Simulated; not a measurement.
# C2H4AlN: results and run times by method

C2H4AlN has 8 atoms, and is taken here as neutral and with spin multiplicity 1. A run at the CCSD(T)/def2-TZVPP level (191 basis functions) took 39 s, on 2 threads of an Intel Xeon Platinum 8488C (Sapphire Rapids).

Neighbour distances include: Al–C 2.13 Å, C–N 1.29 to 1.46 Å, C–C 1.49 Å, Al–H 1.64 Å. Single points, computed with an electronic-structure code. Settings: def2-TZVPP (191 functions). Hardware for each run: 2 threads of an Intel Xeon Platinum 8488C (Sapphire Rapids).
- PBE-D4: 2.0 s; energy −375.42390 hartree
- r²SCAN-D4: 3.6 s; energy −375.60915 hartree
- B3LYP-D4: 2.1 s; energy −375.74591 hartree
- PBE0-D4: 2.2 s; energy −375.44204 hartree, HOMO–LUMO gap 3.34 eV
- ωB97M-V: 7.5 s; energy −375.63399 hartree
- CCSD(T) (8 frozen orbitals): 39 s; energy −374.99061 hartree, correlation energy −0.67832 hartree

At the same numerical settings on the same kind of machine, r²SCAN-D4 took about 1.8 times as long as PBE-D4, ωB97M-V about 3.7 times and CCSD(T) about 19 times.

The CCSD(T) run was launched with `dft run in.yaml --threads 2 --pin off --events-out ev --progress --plain --max-ram 4352MiB`.

Times are wall-clock times, each measured once on a host shared with other jobs, which makes it rough. The times of the program are those of a development build of December 2026. Unless noted, its times include a search for a lower state from other starts. The results hold for the settings shown, and need not be converged.
